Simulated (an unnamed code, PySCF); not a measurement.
# Timings for C5H11Al: OPBE, PBE0 and more

C5H11Al (SMILES C=C[CH2][Al]([CH3])[CH3]) has 17 atoms, and is taken here as neutral and with spin multiplicity 1. An NMR calculation at the PBE0/pcSseg-1 level (164 basis functions) took 14 s in PySCF, on 1 thread of an Arm Neoverse V2.

Neighbour distances: Al–C 1.99 to 2.02 Å, C–C 1.32 to 1.49 Å, C–H 1.08 to 1.10 Å. NMR calculations, computed with PySCF 2.14.0 (with in-house routines). Settings: pcSseg-1 (164 functions); density fitting; continuum solvent, chloroform. Each one ran with 1 thread of an Arm Neoverse V2.
- OPBE: 12 s; mean C shielding 136.0 ppm, mean H shielding 29.84 ppm, HOMO–LUMO gap 4.42 eV
- PBE0: 14 s; mean C shielding 132.1 ppm, mean H shielding 29.89 ppm, HOMO–LUMO gap 6.04 eV

With matching settings and hardware, PBE0 took about 1.1 times as long as OPBE.

Another geometry was used too. Neighbour distances: Al–C 1.99 to 2.03 Å, C–C 1.33 to 1.49 Å, C–H 1.08 to 1.10 Å. Single point, run with the unnamed code. Settings: def2-SVP (143 functions); no search from other starts. r²SCAN-D4 result: energy −439.19354 hartree, HOMO–LUMO gap 4.26 eV.

The r²SCAN-D4/def2-SVP run was launched with `dft run input.yaml --threads 2 --pin off --max-ram 5220MiB --events-out events.jsonl --progress --plain --runs-dir runs`.

Times are wall-clock times, each measured once on a host shared with other jobs, which makes it rough. The unnamed code was a development build of December 2026. Results belong to these settings; their convergence is not shown here.
